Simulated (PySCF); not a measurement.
# The cost of calculations on C7H12Si

C7H12Si (SMILES C=CC[SiH]1CC=CC1) has 20 atoms, and is taken here as neutral and with spin multiplicity 1. An NMR calculation at the PBE0/pcSseg-1 level (203 basis functions) needed 35 s in PySCF, on 1 thread of an Arm Neoverse V1.

Neighbour distances: Si–C 1.90 Å, C–C 1.34 to 1.51 Å, Si–H 1.50 Å, C–H 1.09 to 1.10 Å. NMR calculations, run with PySCF 2.14.0 (with in-house routines). Settings: pcSseg-1 (203 functions); density fitting. Each run used 1 thread of an Arm Neoverse V1.

| Method | Mean C shielding (ppm) | Mean H shielding (ppm) | HOMO–LUMO gap (eV) | Wall time | Notes |
| --- | --- | --- | --- | --- | --- |
| PBE | 94.4 | 27.64 | 5.11 | 47 s |  |
| PBE0 | 98.6 | 27.77 | 7.20 | 35 s | also field gradients |

No cost ratio is given, since the runs differ in settings.

Each time is the wall time of a single run on a host shared with other jobs, which makes it rough. Results belong to these settings; their convergence is not shown here.
